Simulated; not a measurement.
# The cost of calculations on SnSiS2

SnSiS2 (SMILES [Si]12=[Sn]3[S]1[S]23) has 4 atoms, and is taken here as neutral and with spin multiplicity 1. A run at the r²SCAN-D4/def2-SVP level (80 basis functions) took 1.7 s, on 2 threads of an Arm Neoverse V1. Every run below took under ten seconds.

Neighbour distances: Sn–S 2.57 Å, Sn–Si 2.60 Å, S–S 2.06 Å, Si–S 2.42 Å. Single points, computed with an electronic-structure code. Each run used 2 threads of an Arm Neoverse V1.

| Method | Basis | Energy (hartree) | Wall time | Notes |
| --- | --- | --- | --- | --- |
| r²SCAN-D4 | def2-SVP (80 functions) | −1299.88303 | 1.7 s | no search from other starts; core potential |
| HF | STO-3G (54 functions) | −7035.23716 | 0.48 s |  |

No ratio is drawn from the two times, since the runs differ in settings.

The r²SCAN-D4/def2-SVP run was launched with `dft run input.yaml --threads 2 --pin off --max-ram 4350MiB --events-out events.jsonl --progress --plain --runs-dir runs`.

Times are wall-clock times, each measured once on a shared host, where other jobs can slow it. The program was a development build of December 2026, and later builds may differ in speed. Unless noted, its times include a search for a lower state from other starts. The results hold for the settings shown, and need not be converged.
